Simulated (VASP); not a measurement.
# What PBE and r²SCAN cost for YSi

The system is a crystal of composition YSi. A run at the r²SCAN level (2 atoms, 10×10×10 k mesh) took 74 s in VASP, with 1 MPI rank on an Intel Xeon (Emerald Rapids).

Cell: 2 atoms, space group Fm-3m, edges of 4.009 Å, angles of 60°, 22.77 Å³ per atom. Single points, computed with VASP 6.6.1. Settings: no spin polarisation.
- PBE (plane waves to 500 eV with PAW (Si, Y_sv); 6×6×6 mesh; also fields on a grid): 9.4 s with 1 MPI rank on an Intel Xeon; no gap, pressure 5.9 GPa
- r²SCAN (plane waves to 550 eV with PAW (Si, Y_sv); 10×10×10 mesh): 74 s with 1 MPI rank on an Intel Xeon (Emerald Rapids); no gap, pressure 7.1 GPa

No ratio is drawn from the two times, since the runs differ in hardware and settings. The time of r²SCAN includes a first step with PBE, which took 19 s.

Each step of the r²SCAN run was launched with `mpirun -np 1 vasp_std > vasp.out`.

Each time is the wall time of a single run on a shared host, where other jobs can slow it. The results hold for the settings shown, and need not be converged.
